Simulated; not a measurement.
# What HF and r²SCAN cost for C3H11Si2

C3H11Si2 (SMILES C[SiH2][Si+](C)C) has 16 atoms, and is taken here with a charge of +1 and with spin multiplicity 1. A run at the r²SCAN-D4/def2-SVP level (133 basis functions) finished in 2.4 s, on 2 threads of an Arm Neoverse V2.

Neighbour distances: Si–Si 2.38 Å, Si–C 1.89 Å, Si–H 1.47 Å, C–H 1.09 Å. Single points, computed with an electronic-structure code. Each one ran with 2 threads of an Arm Neoverse V2.
- r²SCAN-D4 (def2-SVP, 133 functions; no search from other starts): 2.4 s; energy −699.26027 hartree
- HF (STO-3G, 44 functions): 0.18 s; energy −689.71415 hartree

No cost ratio is given, since the runs differ in settings.

The r²SCAN-D4/def2-SVP run was launched with `dft run input.yaml --threads 2 --pin off --max-ram 4350MiB --events-out events.jsonl --progress --plain --runs-dir runs`.

Times are wall-clock times, each measured once on a shared host, where other jobs can slow it. The times of the program are those of a development build of December 2026. Unless noted, its times include a search for a lower state from other starts. Results belong to these settings; their convergence is not shown here.
